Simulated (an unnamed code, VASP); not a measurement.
What PBE and HSE06 cost for Ge5CN8

The system is a crystal of composition Ge5CN8. A run at the HSE06 level (14 atoms, 2×6×2 k mesh) finished in 51 s in the unnamed code, on one NVIDIA H100 GPU and 2 threads of an AMD EPYC 7R13 (Zen 3).

Cell: 14 atoms, space group Pm, edges of 7.652, 3.023 and 7.771 Å, angles of 90°, 118.7° and 90°, 11.27 Å³ per atom. Single points with forces, stress and bands on a path, run with the unnamed code. Settings: no spin polarisation. Hardware for each run: one NVIDIA H100 GPU and 2 threads of an AMD EPYC 7R13 (Zen 3).

Method  Basis        k mesh  Gap (eV)  Pressure (GPa)  Largest force (eV/Å)  Wall time  Notes
PBE     PAW, 420 eV  4×8×4   1.21      6.4             0.328                 6.9 s
r²SCAN  PAW, 500 eV  4×8×4   1.50      0.0             0.002                 7.5 s
HSE06   PAW, 420 eV  2×6×2   2.53      −1.4            0.320                 51 s
PBE0    PAW, 420 eV  2×6×2   3.27      −1.6            0.325                 58 s       also fields on a grid

No ratio to PBE is drawn for r²SCAN, HSE06 or PBE0, since the runs differ in settings.

The cell is the same as above. Single points with forces and stress, computed with VASP 6.6.1. Settings: no spin polarisation.

Method  Basis                     k mesh  Gap (eV)  Pressure (GPa)  Largest force (eV/Å)  Hardware                                          Notes
PBE     PAW (C, Ge_d, N), 520 eV  4×8×4   1.21      5.8             0.251                 1 MPI rank, Intel Xeon
r²SCAN  PAW (C, Ge_d, N), 660 eV  4×8×4   1.50      0.7             0.079                 1 MPI rank, Intel Xeon (Emerald Rapids)
PBE0    PAW (C, Ge_d, N), 520 eV  2×6×2   3.30      −2.2            0.308                 8 MPI ranks, Intel Xeon 6975P-C (Granite Rapids)  PRECFOCK = Fast; also fields on a grid

r²SCAN and PBE0 include a first step with PBE.

Starting cell: 14 atoms, space group Pm, edges of 7.963, 3.057 and 7.684 Å, angles of 90°, 120.1° and 90°, 11.56 Å³ per atom. Relaxation of cell and atoms, computed with the unnamed code. Settings: plane waves to 500 eV with PAW; a 4×8×4 k mesh; no spin polarisation. r²SCAN took 23 s on one NVIDIA H100 GPU and 2 threads of an AMD EPYC 7R13 (Zen 3). Result: relaxed volume 11.27 Å³/atom, gap 1.50 eV.

Each step of the PBE0 (VASP) run was launched with:
    mpirun -np 8 vasp_std > vasp.out

Times are wall-clock times, each measured once on a host shared with other jobs, which makes it rough. Other jobs may have used the GPU too. The unnamed code was a development build of December 2026, and later builds may differ in speed. Gaps are read on the k mesh, which can miss the band edges. Results belong to these settings; their convergence is not shown here.
